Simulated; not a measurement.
# How long does r²SCAN take for CH6AlClSi2?

CH6AlClSi2 has 11 atoms, and is taken here as neutral and with spin multiplicity 1. A run at the r²SCAN-D4/def2-SVP level (116 basis functions) needed 2.9 s, on 2 threads of an Arm Neoverse V1.

Neighbour distances include: Al–Cl 2.03 Å, Si–Si 2.40 Å, Al–Si 2.51 to 2.75 Å, Si–C 1.87 Å. Single points, computed with an electronic-structure code. Each one ran with 2 threads of an Arm Neoverse V1.

| Method | Basis | Energy (hartree) | Wall time | Notes |
| --- | --- | --- | --- | --- |
| r²SCAN-D4 | def2-SVP (116 functions) | −1322.76687 | 2.9 s | no search from other starts |
| HF | STO-3G (47 functions) | −1305.71424 | 0.24 s |  |

No ratio is drawn from the two times, since the runs differ in settings.

The r²SCAN-D4/def2-SVP run was launched with `dft run input.yaml --threads 2 --pin off --max-ram 4350MiB --events-out events.jsonl --progress --plain --runs-dir runs`.

Times are wall-clock times, each measured once on a host shared with other jobs, which makes it rough. The times of the program are those of a development build of December 2026. Unless noted, its times include a search for a lower state from other starts. Results belong to these settings; their convergence is not shown here.
